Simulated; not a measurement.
# How long does CCSD(T) take for CH4AlBSi?

CH4AlBSi has 8 atoms, and is taken here as neutral and with spin multiplicity 1. A run at the CCSD(T)/def2-TZVPP level (202 basis functions) took 40 s, on 2 threads of an Arm Neoverse V2. Every run below took under a minute.

Neighbour distances include: Al–Si 2.33 Å, Si–C 1.84 Å, Al–C 2.00 Å, Al–B 2.31 Å. Single points, run with an electronic-structure code. Settings: def2-TZVPP (202 functions). Each one ran with 2 threads of an Arm Neoverse V2.
- PBE-D4: 2.3 s; energy −596.87117 hartree
- r²SCAN-D4: 4.2 s; energy −597.15553 hartree
- B3LYP-D4: 2.7 s; energy −597.30726 hartree
- PBE0-D4: 2.8 s; energy −596.93001 hartree, HOMO–LUMO gap 4.95 eV
- ωB97M-V: 10 s; energy −597.17487 hartree
- CCSD(T) (12 frozen orbitals): 40 s; energy −596.20237 hartree, correlation energy −0.51318 hartree

On like hardware and at like settings, r²SCAN-D4 took about 1.9 times as long as PBE-D4, ωB97M-V about 4.4 times and CCSD(T) about 17 times.

The CCSD(T) run was launched with `dft run in.yaml --threads 2 --pin off --events-out ev --progress --plain --max-ram 4352MiB`.

Times are wall-clock times, each measured once on a host shared with other jobs, which makes it rough. The program was a development build of December 2026, and later builds may differ in speed. Unless noted, its times include a search for a lower state from other starts. The results hold for the settings shown, and need not be converged.
